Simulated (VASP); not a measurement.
# The cost of calculations on Ge2Si6

The system is an interface cell of composition Ge2Si6. A run at the HSE06 level (8 atoms, 4×3×2 k mesh) took 40 min in VASP, with 1 MPI rank on an Intel Xeon.

Cell: 8 atoms, edges of 3.842, 5.433 and 7.808 Å, angles of 90°. Single points with forces, stress and fields on a grid, run with VASP 6.6.1. Settings: plane waves to 410 eV with PAW (Ge_d, Si); no spin polarisation.
- PBEsol (6×4×3 mesh): 61 s with 1 MPI rank on an AMD EPYC (Zen 5); gap 0.28 eV, largest force 0.013 eV/Å
- HSE06 (4×3×2 mesh): 40 min with 1 MPI rank on an Intel Xeon; gap 0.99 eV, largest force 0.018 eV/Å

No ratio is drawn from the two times, since the runs differ in hardware and settings. The time of HSE06 includes a first step with PBE, which took 34 s.

Each step of the HSE06 run was launched with `mpirun -np 1 vasp_std > vasp.out`.

Times are wall-clock times, each measured once on a shared host, where other jobs can slow it. Gaps lie between the cell's highest filled and lowest empty level on the k mesh. The results hold for the settings shown, and need not be converged.
